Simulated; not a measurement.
# How long does r²SCAN take for C2H7BFGa?

C2H7BFGa (SMILES B[CH2][GaH][CH2]F) has 12 atoms, and is taken here as neutral and with spin multiplicity 1. A run at the r²SCAN-D4/def2-SVP level (123 basis functions) needed 1.9 s, on 2 threads of an Intel Xeon 6975P-C (Granite Rapids). Every run below took under ten seconds.

Neighbour distances include: Ga–C 2.04 to 2.06 Å, C–F 1.46 Å, B–C 1.54 Å, Ga–H 1.58 Å. Single points, run with an electronic-structure code. Hardware for each run: 2 threads of an Intel Xeon 6975P-C (Granite Rapids).

| Method | Basis | Energy (hartree) | HOMO–LUMO gap (eV) | Wall time | Notes |
| --- | --- | --- | --- | --- | --- |
| r²SCAN-D4 | def2-SVP (123 functions) | −2129.39366 | 4.40 | 1.9 s | no search from other starts |
| HF | STO-3G (45 functions) | −2102.12845 | – | 0.30 s |  |

No ratio is drawn from the two times, since the runs differ in settings.

The r²SCAN-D4/def2-SVP run was launched with `dft run input.yaml --threads 2 --pin off --max-ram 5220MiB --events-out events.jsonl --progress --plain --runs-dir runs`.

Times are wall-clock times, each measured once on a shared host, where other jobs can slow it. The times of the program are those of a development build of December 2026. Unless noted, its times include a search for a lower state from other starts. Results belong to these settings; their convergence is not shown here.
